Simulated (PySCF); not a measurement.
# The cost of calculations on C6H8F2O

C6H8F2O (SMILES FC(F)OC1CC12CC2) has 17 atoms, and is taken here as neutral and with spin multiplicity 1. An NMR calculation at the PBE0/pcSseg-1 level (193 basis functions) finished in 39 s in PySCF, on 1 thread of an Intel Xeon Platinum 8488C (Sapphire Rapids).

Neighbour distances: C–F 1.34 to 1.36 Å, C–O 1.34 to 1.41 Å, C–C 1.48 to 1.52 Å, C–H 1.08 to 1.11 Å. NMR calculations with field gradients, run with PySCF 2.14.0 (with in-house routines). Settings: pcSseg-1 (193 functions); density fitting. Hardware for each run: 1 thread of an Intel Xeon Platinum 8488C (Sapphire Rapids).
- OLYP: 57 s; mean C shielding 142.1 ppm, mean H shielding 29.61 ppm, HOMO–LUMO gap 6.86 eV
- PBE0: 39 s; mean C shielding 147.2 ppm, mean H shielding 29.63 ppm, HOMO–LUMO gap 9.28 eV

No cost ratio is given, since the runs differ in settings.

Each time is the wall time of a single run on a shared host, where other jobs can slow it. Results belong to these settings; their convergence is not shown here.
